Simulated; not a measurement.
# Timings for Si48C47P: PBE, HSE06 and more

The system is a supercell of composition Si48C47P. A run at the HSE06 level (96 atoms, 1×1×1 shifted k mesh) took 73 s, on one NVIDIA H100 GPU and 4 threads of an AMD EPYC 7R13 (Zen 3), building on an earlier run. Every run below took under five minutes.

Cell: 96 atoms, edges of 10.718, 10.718 and 10.129 Å, angles of 90°, 90° and 120°, 10.50 Å³ per atom. Single points with forces, run with an electronic-structure code. Settings: spin-polarised; total moment held. Each one ran with one NVIDIA H100 GPU and 4 threads of an AMD EPYC 7R13 (Zen 3).

| Method | Basis | k mesh | Gap (eV) | Largest force (eV/Å) | Net moment (μB) | Wall time | Notes |
| --- | --- | --- | --- | --- | --- | --- | --- |
| PBE | PAW (an earlier set), 420 eV | 2×2×2 shifted | none | 0.182 | 1.00 | 26 s | started from an earlier run; also populations, field gradients and analysis of states |
| r²SCAN | PAW (an earlier set), 500 eV | 1×1×1 shifted | 0.14 | 0.118 | 1.00 | 15 s |  |
| HSE06 | PAW (an earlier set), 420 eV | 1×1×1 shifted | – | 0.056 | – | 73 s | started from an earlier run; also populations, field gradients and analysis of states |

No ratio to PBE is drawn for r²SCAN or HSE06, since the runs differ in settings. At one k point in this cell, the results of HSE06 may be off.

Times are wall-clock times, each measured once on a shared host, where other jobs can slow it. Other jobs may have used the GPU too. The times of the program are those of a development build of December 2026. With spin, its times can include a search for a lower state. Gaps lie between the cell's highest filled and lowest empty level on the k mesh. Results belong to these settings; their convergence is not shown here.
